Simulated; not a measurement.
# BN5H6: results and run times by method

BN5H6 (SMILES N#[N+][BH-](N)NN) has 12 atoms, and is taken here as neutral and with spin multiplicity 1. A run at the r²SCAN-D4/def2-SVP level (114 basis functions) finished in 1.3 s, on 2 threads of an Intel Xeon Platinum 8488C (Sapphire Rapids).

Neighbour distances: N–N 1.12 to 1.40 Å, B–N 1.50 Å, N–H 1.01 to 1.02 Å, B–H 1.20 Å. Single points, run with an electronic-structure code. Each one ran with 2 threads of an Intel Xeon Platinum 8488C (Sapphire Rapids).
- r²SCAN-D4 (def2-SVP, 114 functions; no search from other starts): 1.3 s; energy −301.81569 hartree
- HF (STO-3G, 36 functions): 0.20 s; energy −296.51610 hartree

No cost ratio is given, since the runs differ in settings.

The r²SCAN-D4/def2-SVP run was launched with `dft run input.yaml --threads 2 --pin off --max-ram 4350MiB --events-out events.jsonl --progress --plain --runs-dir runs`.

Times are wall-clock times, each measured once on a shared host, where other jobs can slow it. The program was a development build of December 2026, and later builds may differ in speed. Unless noted, its times include a search for a lower state from other starts. The results hold for the settings shown, and need not be converged.
